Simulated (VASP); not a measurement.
# How long does r²SCAN take for Ti26TaC27?

The system is a supercell of composition Ti26TaC27 with a charge of +1 per cell. A run at the r²SCAN level (54 atoms, 3×3×3 k mesh) finished in 7.3 min in VASP, on one NVIDIA H100 GPU and 4 MPI ranks on an AMD EPYC 7R13 (Zen 3).

Cell: 54 atoms, edges of 9.161 Å, angles of 60°, 10.07 Å³ per atom. Single points with forces and stress, computed with VASP 6.6.1. Settings: a 3×3×3 k mesh; no spin polarisation.
- PBE (plane waves to 520 eV with PAW (C, Ta_pv, Ti_sv)): 34 min with 1 MPI rank on an Intel Xeon Platinum 8259CL (Cascade Lake); no gap, largest force 0.014 eV/Å
- r²SCAN (plane waves to 580 eV with PAW (C, Ta_pv, Ti_sv); also field gradients): 7.3 min on one NVIDIA H100 GPU and 4 MPI ranks on an AMD EPYC 7R13 (Zen 3); no gap, largest force 0.070 eV/Å

No cost ratio is given, since the runs differ in hardware and settings. The time of r²SCAN includes a first step with PBE, which took 3.0 min. A busy host probably lengthened the run of r²SCAN.

Each step of the r²SCAN run was launched with `mpirun -np 4 vasp_std > vasp.out`.

Times are wall-clock times, each measured once on a host shared with other jobs, which makes it rough. Other jobs may have used the GPU too. The results hold for the settings shown, and need not be converged.
